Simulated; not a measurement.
# CH4AlOS at 2 levels of theory: results, times and hardware

CH4AlOS has 8 atoms, and is taken here with a charge of +1 and with spin multiplicity 1. A run at the LC-ωPBE/6-31G level (52 basis functions) needed 0.90 s, on 4 threads of an Arm Neoverse V1. Every run below took under ten seconds.

Neighbour distances include: Al–S 2.21 Å, Al–O 1.68 Å, C–O 1.40 Å, S–H 1.34 Å. Single point with forces, run with an electronic-structure code. Settings: 6-31G (52 functions). LC-ωPBE took 0.90 s on 4 threads of an Arm Neoverse V1. Result: energy −755.68626 hartree.

Another geometry was used too. Neighbour distances include: Al–S 2.16 Å, Al–O 1.62 Å, C–O 1.57 Å, S–H 1.24 Å. The geometry need not be a minimum. Single point, run with an electronic-structure code. Settings: def2-mTZVP (99 functions); no search from other starts. B97M-V took 2.0 s on 4 threads of an Arm Neoverse V1. Result: energy −755.93337 hartree.

The LC-ωPBE/6-31G run was launched with `dft run in.yaml --threads 4 --pin off --events-out ev --progress --plain --max-ram 10444MiB`.

Times are wall-clock times, each measured once on a shared host, where other jobs can slow it. The program was a development build of December 2026, and later builds may differ in speed. Unless noted, its times include a search for a lower state from other starts. The results hold for the settings shown, and need not be converged.
